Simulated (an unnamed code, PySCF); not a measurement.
# CH9B2NSi: results and run times by method

CH9B2NSi (SMILES BCBN[SiH3]) has 14 atoms, and is taken here as neutral and with spin multiplicity 1. A run at the CCSD(T)/def2-SVP level (119 basis functions) needed 12 s in the unnamed code, on 2 threads of an Intel Xeon at 2.7 GHz.

Neighbour distances include: Si–N 1.74 Å, B–N 1.40 Å, B–C 1.56 to 1.60 Å, Si–H 1.46 to 1.47 Å. NMR calculations, run with PySCF 2.14.0 (with in-house routines). Settings: density fitting. Each run used 1 thread of an Arm Neoverse V1.

| Method | Basis | Mean C shielding (ppm) | Mean H shielding (ppm) | HOMO–LUMO gap (eV) | Notes |
| --- | --- | --- | --- | --- | --- |
| OLYP | MINI (38 functions) | 177.1 | 26.17 | 4.51 | also field gradients and a triplet excitation |
| PBE0 | pcSseg-1 (137 functions) | 138.5 | 26.75 | 6.85 | also fields on a grid |

Another geometry was used too. Neighbour distances include: Si–N 1.76 Å, B–N 1.41 Å, B–C 1.54 to 1.59 Å, Si–H 1.49 Å. Single points, run with the unnamed code. Each run used 2 threads of an Intel Xeon at 2.7 GHz.

| Method | Basis | Energy (hartree) | Correlation energy (hartree) | Wall time | Notes |
| --- | --- | --- | --- | --- | --- |
| MP2 | def2-TZVPP (292 functions) | −436.69262 | −0.71597 | 8.4 s | 9 frozen orbitals |
| CCSD(T) | def2-SVP (119 functions) | −436.38102 | −0.67053 | 12 s | 9 frozen orbitals |

No cost ratio is given, since the runs differ in settings.

Neighbour distances include: Si–N 1.74 Å, B–N 1.40 Å, B–C 1.56 to 1.60 Å, Si–H 1.46 to 1.47 Å. Single point, run with the unnamed code. Settings: def2-SVP (119 functions); no search from other starts. r²SCAN-D4 took 1.6 s on 2 threads of an Intel Xeon at 2.7 GHz. Result: energy −437.17355 hartree.

The CCSD(T)/def2-SVP run was launched with `dft run input.yaml --threads 2 --pin off --max-ram 4350MiB --events-out events.jsonl --progress --plain --runs-dir runs`.

Each time is the wall time of a single run on a shared host, where other jobs can slow it. The times of the unnamed code are those of a development build of December 2026. Unless noted, its times include a search for a lower state from other starts. Results belong to these settings; their convergence is not shown here.
